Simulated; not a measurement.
What PBE and RPA@PBE cost for AlSi7H16

AlSi7H16 has 24 atoms, and is taken here with a charge of −1 and with spin multiplicity 1. A run at the RPA@PBE/def2-SVPD level (320 basis functions) needed 7.5 s, on 4 threads of an AMD EPYC 9B45 (Zen 5), building on an earlier run. Every run below took under ten seconds.

Neighbour distances: Si–Si 2.35 to 2.36 Å, Al–Si 2.50 Å, Si–H 1.51 to 1.53 Å, Al–H 1.63 Å. Single points, run with an electronic-structure code. Settings: no search from other starts. Each one ran with 4 threads of an AMD EPYC 9B45 (Zen 5).

Method     Basis                       Energy (hartree)  Correlation energy (hartree)  HOMO–LUMO gap (eV)  Wall time  Notes
PBE-D4     def2-SVPD (320 functions)   −2276.70473       –                             3.96                3.2 s      started from an earlier run
r²SCAN-D4  def2-TZVPD (488 functions)  −2278.45116       –                             4.19                8.5 s      started from an earlier run
PBE0-D4    def2-SVPD (320 functions)   −2276.94752       –                             5.59                6.0 s      started from an earlier run
B2GP-PLYP  def2-SVP (224 functions)    −2276.45853       –                             –                   9.5 s      40 frozen orbitals; also forces
MP2        def2-SVPD (320 functions)   −2273.94775       −0.83329                      –                   6.5 s      40 frozen orbitals; started from an earlier run
RPA@PBE    def2-SVPD (320 functions)   −2274.68725       −1.67659                      –                   7.5 s      40 frozen orbitals; started from an earlier run

No ratio to PBE-D4/def2-SVPD is drawn for the higher levels, because of different settings or a start from an earlier run.

The RPA@PBE/def2-SVPD run was launched with:
    dft run in.yaml --threads 4 --pin off --events-out ev --progress --plain --max-ram 6963MiB

Each time is the wall time of a single run on a host shared with other jobs, which makes it rough. The program was a development build of December 2026, and later builds may differ in speed. The results hold for the settings shown, and need not be converged.
